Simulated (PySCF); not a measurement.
# C2H8B3N3: results and run times by method

C2H8B3N3 (SMILES C=CN1BNBNB1) has 16 atoms, and is taken here as neutral and with spin multiplicity 1. A TDDFT calculation at the B3LYP/def2-SVPD level (224 basis functions) finished in 27 s in PySCF, on 1 thread of an Arm Neoverse V2. Every run below took under a minute.

Neighbour distances include: C–N 1.41 Å, C–C 1.34 Å, B–N 1.42 to 1.44 Å, N–H 1.01 Å. TDDFT calculation with polarisability, run with PySCF 2.14.0 (with in-house routines). Settings: def2-SVPD (224 functions); density fitting; continuum solvent, chloroform. B3LYP (6 singlets) took 27 s on 1 thread of an Arm Neoverse V2. Result: lowest singlet excitation 5.16 eV, HOMO–LUMO gap 5.83 eV.

The geometry is the same as above. NMR calculation with field gradients and fields on a grid, computed with PySCF 2.14.0 (with in-house routines). Settings: pcSseg-1 (176 functions); density fitting. PBE0 took 23 s on 1 thread of an Arm Neoverse V2. Result: mean C shielding 58.9 ppm, mean H shielding 25.86 ppm, HOMO–LUMO gap 6.28 eV.

Each time is the wall time of a single run on a shared host, where other jobs can slow it. Results belong to these settings; their convergence is not shown here.
